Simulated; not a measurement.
What PBE and HSE06 cost for AlSi11N16

The system is a supercell of composition AlSi11N16. A run at the HSE06 level (28 atoms, 1×1×1 shifted k mesh) needed 30 s, on 8 threads of an AMD EPYC 7R43 (Zen 3), building on an earlier run. Every run below took under a minute.

Cell: 28 atoms, edges of 7.663, 7.663 and 5.852 Å, angles of 90°, 90° and 120°, 10.63 Å³ per atom. Single points with forces, computed with an electronic-structure code. Settings: a 1×1×1 shifted k mesh; spin-polarised; total moment held. Each run used 8 threads of an AMD EPYC 7R43 (Zen 3).

Method  Basis                         Gap (eV)  Largest force (eV/Å)  Net moment (μB)  Wall time  Notes
PBE     PAW (an earlier set), 550 eV  0.20      0.025                 1.00             3.8 s
r²SCAN  PAW (an earlier set), 500 eV  0.22      0.229                 1.00             6.2 s
HSE06   PAW (an earlier set), 420 eV  0.73      1.334                 1.00             30 s       started from an earlier run; also populations, field gradients and analysis of states

No ratio to PBE is drawn for r²SCAN or HSE06, since the runs differ in settings. At one k point in this cell, the results of HSE06 may be off.

The HSE06 run was launched with:
    dft run input.yaml --threads 8 --pin off --max-ram 18841MiB --backend cpu --events-out ev --progress --plain --runs-dir out

Each time is the wall time of a single run on a shared host, where other jobs can slow it. The program was a development build of December 2026, and later builds may differ in speed. With spin, its times can include a search for a lower state. Gaps lie between the cell's highest filled and lowest empty level on the k mesh. The 1×1×1 mesh is coarse, and a denser one would cost more. The results hold for the settings shown, and need not be converged.
